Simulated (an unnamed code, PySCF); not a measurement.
# Timings for C5H6N2S2: r²SCAN, CCSD(T) and more

C5H6N2S2 (SMILES CC(=S)c1nc(C)ns1) has 15 atoms, and is taken here as neutral and with spin multiplicity 1. A run at the CCSD(T)/def2-SVP level (164 basis functions) needed 19 s in the unnamed code, on 4 threads of an AMD EPYC 9R45 (Zen 5).

Neighbour distances include: N–S 1.67 Å, C–S 1.64 to 1.75 Å, C–N 1.31 to 1.37 Å, C–C 1.47 to 1.50 Å. Single points, run with the unnamed code. Each run used 4 threads of an AMD EPYC 9R45 (Zen 5).
- MP2 (def2-TZVPP, 385 functions; 17 frozen orbitals): 6.3 s; energy −1098.45859 hartree, correlation energy −1.55775 hartree
- CCSD(T) (def2-SVP, 164 functions; 17 frozen orbitals): 19 s; energy −1097.64816 hartree, correlation energy −1.36927 hartree

No ratio is drawn from the two times, since the runs differ in settings.

Another geometry was used too. Neighbour distances include: N–S 1.62 Å, C–S 1.64 to 1.76 Å, C–N 1.31 to 1.34 Å, C–C 1.43 to 1.49 Å. NMR calculation, computed with PySCF 2.14.0 (with in-house routines). Settings: pcSseg-1 (197 functions); density fitting; PBE0. Result: mean C shielding 48.8 ppm, mean H shielding 28.51 ppm, HOMO–LUMO gap 3.60 eV.

Another geometry was used too. Neighbour distances include: N–S 1.61 Å, C–S 1.64 to 1.77 Å, C–N 1.30 to 1.34 Å, C–C 1.43 to 1.49 Å. Single point, computed with the unnamed code. Settings: def2-SVP (164 functions); no search from other starts. r²SCAN-D4 took 0.86 s on 4 threads of an AMD EPYC 9R45 (Zen 5). Result: energy −1099.31856 hartree.

The CCSD(T)/def2-SVP run was launched with `dft run input.yaml --threads 4 --pin off --max-ram 7830MiB --events-out events.jsonl --progress --plain --runs-dir runs`.

Times are wall-clock times, each measured once on a host shared with other jobs, which makes it rough. The times of the unnamed code are those of a development build of December 2026. Unless noted, its times include a search for a lower state from other starts. Results belong to these settings; their convergence is not shown here.
